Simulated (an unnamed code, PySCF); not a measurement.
# Timings for C6H8BN: LDA, CCSD(T) and more

C6H8BN (SMILES BNc1ccccc1) has 16 atoms, and is taken here as neutral and with spin multiplicity 1. A run at the CCSD(T)/def2-SVP level (152 basis functions) finished in 32 s in the unnamed code, on 4 threads of an Arm Neoverse V2.

Neighbour distances include: C–N 1.40 Å, B–N 1.39 Å, C–C 1.38 to 1.39 Å, N–H 1.01 Å. Single points, computed with the unnamed code. Each run used 4 threads of an Arm Neoverse V2.

| Method | Basis | Energy (hartree) | Correlation energy (hartree) | HOMO–LUMO gap (eV) | Dipole (D) | Wall time | Notes |
| --- | --- | --- | --- | --- | --- | --- | --- |
| LDA | def2-TZVPP (360 functions) | −310.31535 | – | 3.91 | – | 2.2 s |  |
| revPBE-D4 | def2-TZVPP (360 functions) | −313.15826 | – | 3.97 | – | 3.7 s |  |
| B97M-V | def2-TZVPP (360 functions) | −313.21815 | – | 4.31 | – | 16 s |  |
| r²SCAN-D4 | def2-TZVPP (360 functions) | −313.01795 | – | 4.33 | 1.39 | 8.5 s | also forces |
| HF | def2-TZVPP (360 functions) | −311.14782 | – | – | – | 3.0 s |  |
| CAM-B3LYP-D4 | def2-TZVPP (360 functions) | −313.03914 | – | 7.96 | – | 7.0 s |  |
| HSE06-D4 | def2-TZVPP (360 functions) | −312.81166 | – | 5.00 | – | 6.5 s |  |
| PBE0-D4 | def2-TZVPP (360 functions) | −312.83065 | – | 5.76 | – | 6.0 s |  |
| PBE-QIDH | def2-TZVPP (360 functions) | −312.76559 | – | – | – | 14 s | 8 frozen orbitals |
| MP2 | def2-TZVPP (360 functions) | −312.40161 | −1.25379 | – | – | 9.0 s | 8 frozen orbitals |
| RPA@PBE | def2-TZVPP (360 functions) | −313.09150 | −2.01418 | – | – | 11 s | 8 frozen orbitals |
| CCSD(T) | def2-SVP (152 functions) | −311.93868 | −1.13055 | – | – | 32 s | 8 frozen orbitals |

With matching settings and hardware, PBE-QIDH/def2-TZVPP took about 6.0 times as long as LDA/def2-TZVPP, MP2/def2-TZVPP about 4.0 times and RPA@PBE/def2-TZVPP about 4.9 times. No ratio to LDA/def2-TZVPP is drawn for r²SCAN-D4/def2-TZVPP or CCSD(T)/def2-SVP, since the runs differ in settings.

Another geometry was used too. Neighbour distances include: C–N 1.40 Å, B–N 1.39 Å, C–C 1.38 to 1.40 Å, N–H 1.01 Å. NMR calculations, computed with PySCF 2.14.0 (with in-house routines). Settings: pcSseg-1 (176 functions); density fitting. Hardware for each run: 1 thread of an Intel Xeon 6975P-C (Granite Rapids).

| Method | Mean C shielding (ppm) | Mean H shielding (ppm) | HOMO–LUMO gap (eV) |
| --- | --- | --- | --- |
| BLYP | 47.6 | 25.13 | 3.97 |
| PBE0 | 55.1 | 24.86 | 5.83 |

The CCSD(T)/def2-SVP run was launched with `dft run in.yaml --threads 4 --pin off --events-out ev --progress --plain --max-ram 11315MiB`.

Each time is the wall time of a single run on a host shared with other jobs, which makes it rough. The unnamed code was a development build of December 2026, and later builds may differ in speed. Unless noted, its times include a search for a lower state from other starts. The results hold for the settings shown, and need not be converged.
